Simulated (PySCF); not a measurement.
Timings for C5H9B: BLYP, PBE0 and more

C5H9B (SMILES C#CCB(C)C) has 15 atoms, and is taken here as neutral and with spin multiplicity 1. An NMR calculation at the PBE0/6-31G level (72 basis functions) needed 6.5 s in PySCF, on 1 thread of an Intel Xeon Platinum 8488C (Sapphire Rapids). Every run below took under a minute.

Neighbour distances: C–C 1.20 to 1.45 Å, B–C 1.57 to 1.59 Å, C–H 1.05 to 1.10 Å. NMR calculations, run with PySCF 2.14.0 (with in-house routines). Settings: density fitting. Hardware for each run: 1 thread of an Intel Xeon Platinum 8488C (Sapphire Rapids).

Method  Basis                         Mean C shielding (ppm)  Mean H shielding (ppm)  HOMO–LUMO gap (eV)  Wall time  Notes
BLYP    ANO-RCC-VDZP (129 functions)  146.5                   30.32                   4.78                26 s       continuum solvent, acetone
KT3     IGLO-II (186 functions)       152.9                   30.94                   4.63                19 s
PBE0    6-31G (72 functions)          161.1                   31.49                   6.94                6.5 s

No ratio to BLYP/ANO-RCC-VDZP is drawn for PBE0/6-31G, since the runs differ in settings.

Times are wall-clock times, each measured once on a host shared with other jobs, which makes it rough. Results belong to these settings; their convergence is not shown here.
